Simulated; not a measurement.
# C7H6 at 7 levels of theory: results, times and hardware

C7H6 has 13 atoms, and is taken here with a charge of +1 and with spin multiplicity 2. A run at the B2PLYP/def2-TZVPP level finished in 19 s, on 4 threads of an Arm Neoverse V1. Every run below took under a minute.

Neighbour distances: C–C 1.28 to 1.44 Å, C–H 1.08 to 1.09 Å. Single points, run with an electronic-structure code. Settings: def2-TZVPP; unrestricted. Each run used 4 threads of an Arm Neoverse V1.

| Method | Energy (hartree) | Wall time | Notes |
| --- | --- | --- | --- |
| LDA | −267.55435 | 4.9 s |  |
| PBE-D4 | −269.72506 | 11 s |  |
| r²SCAN-D4 | −269.91311 | 14 s |  |
| B3LYP-D4 | −270.09345 | 16 s |  |
| PBE0-D4 | −269.74656 | 12 s |  |
| ωB97M-V | −269.95224 | 26 s |  |
| B2PLYP | −269.82370 | 19 s | 7 frozen orbitals |

No ratio to PBE-D4 is drawn for the higher levels, because of searches for a lower state.

The B2PLYP run was launched with `dft run input.yaml --threads 4 --pin off --max-ram 10240MiB --backend cpu --events-out ev --progress --plain --runs-dir out`.

Times are wall-clock times, each measured once on a shared host, where other jobs can slow it. The times of the program are those of a development build of December 2026. Unless noted, its times include a search for a lower state from other starts. Results belong to these settings; their convergence is not shown here.
